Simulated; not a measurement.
# The cost of calculations on Zr2TeSe

The system is a crystal of composition Zr2TeSe. A run at the r²SCAN level (4 atoms, 12×12×6 k mesh) needed 68 s, on 1 thread of an AMD EPYC 9R45 (Zen 5). Every run below took under five minutes.

Cell: 4 atoms, space group P-6m2, edges of 3.630, 3.630 and 7.712 Å, angles of 90°, 90° and 120°, 22.01 Å³ per atom. Single points with forces and stress, run with an electronic-structure code. Settings: no spin polarisation. Hardware for each run: 1 thread of an AMD EPYC 9R45 (Zen 5).
- LDA (plane waves to 420 eV with PAW; 12×12×6 mesh; also bands on a path, DOS, Bader charges, populations and fields on a grid): 43 s; no gap, pressure −6.5 GPa, largest force 0.048 eV/Å
- PBE (plane waves to 420 eV with PAW; 6×6×2 mesh): 1.5 s; no gap, pressure 0.1 GPa, largest force 0.034 eV/Å
- r²SCAN (plane waves to 500 eV with PAW; 12×12×6 mesh; also bands on a path, DOS, Bader charges, populations and fields on a grid): 68 s; no gap, pressure −0.3 GPa, largest force 0.030 eV/Å

No ratio to PBE is drawn for r²SCAN, since the runs differ in settings.

The r²SCAN run was launched with `dft run input.yaml --threads 1 --pin off --max-ram 3072MiB --backend cpu --events-out ev --progress --plain --runs-dir out`.

Each time is the wall time of a single run on a shared host, where other jobs can slow it. The program was a development build of December 2026, and later builds may differ in speed. The results hold for the settings shown, and need not be converged.
